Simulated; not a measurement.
# C2H2F2: results and run times by method

C2H2F2 (SMILES FC=CF) has 6 atoms, and is taken here as neutral and with spin multiplicity 3, which need not be its ground state. A run at the B97/def2-TZVP level (136 basis functions) needed 15 s, on 4 threads of an Arm Neoverse V1. Every run below took under a minute.

Neighbour distances: C–F 1.33 to 1.34 Å, C–C 1.32 Å, C–H 1.08 Å. Single point, computed with an electronic-structure code. Settings: def2-SVP (66 functions); unrestricted; no search from other starts. r²SCAN-D4 took 1.3 s on 2 threads of an Arm Neoverse V2. Result: energy −276.54278 hartree.

Another geometry was used too. Neighbour distances: C–F 0.97 to 1.39 Å, C–C 1.25 Å, C–H 0.92 to 1.20 Å. The geometry need not be a minimum. Single point with forces, run with an electronic-structure code. Settings: def2-TZVP (136 functions); restricted open-shell. B97 took 15 s on 4 threads of an Arm Neoverse V1. Result: energy −276.59796 hartree, dipole 2.02 D.

The B97/def2-TZVP run was launched with `dft run in.yaml --threads 4 --pin off --events-out ev --progress --plain --max-ram 10444MiB`.

Times are wall-clock times, each measured once on a shared host, where other jobs can slow it. The times of the program are those of a development build of December 2026. Unless noted, its times include a search for a lower state from other starts. The results hold for the settings shown, and need not be converged.
